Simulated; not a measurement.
# What PBE and r²SCAN cost for FeRh3

The system is a crystal of composition FeRh3. A relaxation of cell and atoms at the r²SCAN level (8 atoms, 12×12×10 k mesh) took 13 min, on 4 threads of an AMD EPYC 7R43 (Zen 3).

Starting cell: 8 atoms, space group P6_3/mmc, edges of 5.353, 5.353 and 4.314 Å, angles of 90°, 90° and 120°, 13.38 Å³ per atom. Relaxations of cell and atoms, run with an electronic-structure code. Further output: populations. Settings: spin-polarised.

| Method | Basis | k mesh | Relaxed volume (Å³/atom) | Gap (eV) | Net moment (μB) | Wall time | Hardware |
| --- | --- | --- | --- | --- | --- | --- | --- |
| PBE | PAW, 420 eV | 6×6×4 | 13.65 | none | 6.38 | 2.4 min | 1 thread, Intel Xeon Platinum 8259CL (Cascade Lake) |
| r²SCAN | PAW, 500 eV | 12×12×10 | 13.52 | none | 8.54 | 13 min | 4 threads, AMD EPYC 7R43 (Zen 3) |

No cost ratio is given, since the runs differ in hardware and settings.

The r²SCAN run was launched with `dft run input.yaml --threads 4 --pin off --max-ram 10240MiB --backend cpu --events-out ev --progress --plain --runs-dir out`.

Each time is the wall time of a single run on a host shared with other jobs, which makes it rough. The times of the program are those of a development build of December 2026. With spin, its times can include a search for a lower state. Some runs may not have reached the lowest state. The results hold for the settings shown, and need not be converged.
